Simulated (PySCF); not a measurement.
[The picture that belongs here is missing.]

The picture shows: C3H6OS (mercaptoacetone). The molecular electrostatic potential painted on the density surface at 0.002 e/bohr³, seen at a tilt and from behind; the colour scale runs from red (negative) to blue (positive). The bare structure is drawn below in the same view.

Geometry: GFN2-xTB.

Method: PBE0/def2-SVP (PySCF 2.14).

```xyz
11

C     1.4189   -0.1292   -0.3554
C     0.2303   -0.4592    0.5015
O     0.3039   -0.8211    1.6469
C    -1.1088   -0.2647   -0.1800
S    -1.4852    1.5276   -0.1779
H     1.5505   -0.9207   -1.0921
H     1.2528    0.8047   -0.8872
H     2.3159   -0.0613    0.2541
H    -1.9062   -0.7875    0.3470
H    -1.0825   -0.5538   -1.2286
H    -1.4840    1.6679    1.1458
```

Where is the surface potential most negative and most positive?

Answer. The most negative region (about −1.6 V) lies over O3, the most positive (about +1.3 V) over H10 and H11. O3 is the likeliest acceptor of a hydrogen bond.

How polar is the molecule by this calculation?

Answer. Its dipole moment is 1.73 D.

The PBE0-D3(BJ)/def2-SVP geometry optimisation behind this (11 atoms in its input) took 16 s of wall time on one thread (processor not recorded).
